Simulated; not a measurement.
# CH4B2N: results and run times by method

CH4B2N (SMILES BC(B)=[N-]) has 8 atoms, and is taken here with a charge of −1 and with spin multiplicity 1. A geometry optimisation at the PBE0-D4/def2-TZVPD level (184 basis functions) took 90 s, on 2 threads of an Arm Neoverse V2.

Neighbour distances at the start: C–N 1.29 Å, B–C 1.54 Å, B–H 1.19 Å. Geometry optimisations, run with an electronic-structure code.

| Method | Basis | Energy (hartree) | Wall time | Hardware |
| --- | --- | --- | --- | --- |
| PBE0-D4 | def2-TZVPD (184 functions) | −144.81094 | 90 s | 2 threads, Arm Neoverse V2 |
| r²SCANh-D4 | def2-SVP (76 functions) | −144.73406 | 1.9 min | 1 thread, Arm Neoverse V1 |

No ratio is drawn from the two times, since the runs differ in hardware and settings.

The PBE0-D4/def2-TZVPD run was launched with `dft run in.yaml --threads 2 --pin off --events-out ev --progress --plain --max-ram 4352MiB`.

Each time is the wall time of a single run on a shared host, where other jobs can slow it. The times of the program are those of a development build of December 2026. Unless noted, its times include a search for a lower state from other starts. The results hold for the settings shown, and need not be converged.
